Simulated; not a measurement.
# CAlCl2NS: results and run times by method

CAlCl2NS has 6 atoms, and is taken here as neutral and with spin multiplicity 3, which need not be its ground state. A run at the PBE0-D4/def2-TZVP level (210 basis functions) finished in 28 s, on 2 threads of an AMD EPYC 7R13 (Zen 3). Every run below took under a minute.

Neighbour distances: Al–Cl 2.09 Å, C–S 1.58 Å, Al–N 1.77 Å, C–N 1.21 Å. Single points, run with an electronic-structure code. Settings: def2-TZVP (210 functions); unrestricted; no search from other starts. Each run used 2 threads of an AMD EPYC 7R13 (Zen 3).
- PBE-D4 (started from an earlier run): 11 s; energy −1653.23386 hartree
- r²SCAN-D4 (started from an earlier run): 22 s; energy −1653.85585 hartree
- PBE0-D4: 28 s; energy −1653.35231 hartree

No ratio to PBE-D4 is drawn for r²SCAN-D4 or PBE0-D4, because of different settings or a start from an earlier run.

The PBE0-D4 run was launched with `dft run in.yaml --threads 2 --pin off --events-out ev --progress --plain --max-ram 32768MiB --backend cpu`.

Each time is the wall time of a single run on a host shared with other jobs, which makes it rough. The times of the program are those of a development build of December 2026. Results belong to these settings; their convergence is not shown here.
